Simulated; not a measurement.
C3H15ClOSi4 at 2 levels of theory: results, times and hardware

C3H15ClOSi4 has 24 atoms, and is taken here as neutral and with spin multiplicity 1. A geometry optimisation at the B3LYP/def2-SVP level (221 basis functions) took 8.9 min, on 4 threads of an Intel Xeon Platinum 8259CL (Cascade Lake). Every run below took under ten minutes.

Neighbour distances at the start include: Si–Cl 2.09 Å, Si–Si 2.23 Å, C–O 1.22 Å, C–C 1.50 Å. No bond of normal length joins Si4H9Cl and C3H6O, which come within 2.21 Å. Geometry optimisations, computed with an electronic-structure code. Settings: def2-SVP (221 functions).

Method  Energy (hartree)  Dipole (D)  Wall time  Hardware
PBE     −1815.07139       5.82        7.1 min    4 threads, Arm Neoverse N1
B3LYP   −1816.22352       6.05        8.9 min    4 threads, Intel Xeon Platinum 8259CL (Cascade Lake)

No cost ratio is given, since the runs differ in hardware.

The B3LYP run was launched with:
    dft run input.yaml --threads 4 --pin off --max-ram 10240MiB --backend cpu --events-out ev --progress --plain --runs-dir out

Times are wall-clock times, each measured once on a host shared with other jobs, which makes it rough. The times of the program are those of a development build of December 2026. Unless noted, its times include a search for a lower state from other starts. The results hold for the settings shown, and need not be converged.
